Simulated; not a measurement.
# What PBE and RPA@PBE cost for Be5S5

Be5S5 has 10 atoms, and is taken here with a charge of −1 and with spin multiplicity 2. A run at the RPA@PBE/def2-SVPD level (195 basis functions) needed 16 s, on 4 threads of an Arm Neoverse V1, building on an earlier run.

Neighbour distances: Be–S 1.97 to 2.29 Å, Be–Be 2.20 to 2.29 Å. Single points, run with an electronic-structure code. Settings: unrestricted; no search from other starts; started from an earlier run. Each one ran with 4 threads of an Arm Neoverse V1.

| Method | Basis | Energy (hartree) | Correlation energy (hartree) | Wall time | Notes |
| --- | --- | --- | --- | --- | --- |
| PBE-D4 | def2-TZVPD (340 functions) | −2064.34278 | – | 19 s | also forces |
| revPBE-D4 | def2-TZVPD (340 functions) | −2064.99313 | – | 18 s |  |
| r²SCAN-D4 | def2-TZVPD (340 functions) | −2065.15439 | – | 38 s |  |
| HF | def2-TZVPD (340 functions) | −2061.39668 | – | 24 s |  |
| PBE0-D4 | def2-TZVPD (340 functions) | −2064.52730 | – | 31 s |  |
| MP2 | def2-SVPD (195 functions) | −2061.52400 | −0.87373 | 11 s | 25 frozen orbitals |
| RPA@PBE | def2-SVPD (195 functions) | −2061.98143 | −1.39907 | 16 s | 25 frozen orbitals |

No ratio to PBE-D4/def2-TZVPD is drawn for the higher levels, since the runs differ in settings. The highest filled level lies above zero in at least one run, where the extra charge is then held only by the finite basis.

The RPA@PBE/def2-SVPD run was launched with `dft run in.yaml --threads 4 --pin off --events-out ev --progress --plain --max-ram 4787MiB`.

Each time is the wall time of a single run on a host shared with other jobs, which makes it rough. The times of the program are those of a development build of December 2026. Results belong to these settings; their convergence is not shown here.
